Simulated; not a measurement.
# The cost of calculations on C6H5Cl3

C6H5Cl3 (SMILES C=C1CC=C1C(Cl)(Cl)Cl) has 14 atoms, and is taken here as neutral and with spin multiplicity 1. A run at the r²SCAN-D4/def2-SVP level (163 basis functions) needed 2.8 s, on 4 threads of an Arm Neoverse V1. Every run below took under ten seconds.

Neighbour distances: C–Cl 1.77 to 1.79 Å, C–C 1.32 to 1.53 Å, C–H 1.07 to 1.09 Å. Single points, run with an electronic-structure code. Each one ran with 4 threads of an Arm Neoverse V1.

| Method | Basis | Energy (hartree) | Wall time | Notes |
| --- | --- | --- | --- | --- |
| r²SCAN-D4 | def2-SVP (163 functions) | −1611.33572 | 2.8 s | no search from other starts |
| HF | STO-3G (62 functions) | −1590.95999 | 0.36 s |  |

No cost ratio is given, since the runs differ in settings.

The r²SCAN-D4/def2-SVP run was launched with `dft run input.yaml --threads 4 --pin off --max-ram 7830MiB --events-out events.jsonl --progress --plain --runs-dir runs`.

Each time is the wall time of a single run on a shared host, where other jobs can slow it. The times of the program are those of a development build of December 2026. Unless noted, its times include a search for a lower state from other starts. The results hold for the settings shown, and need not be converged.
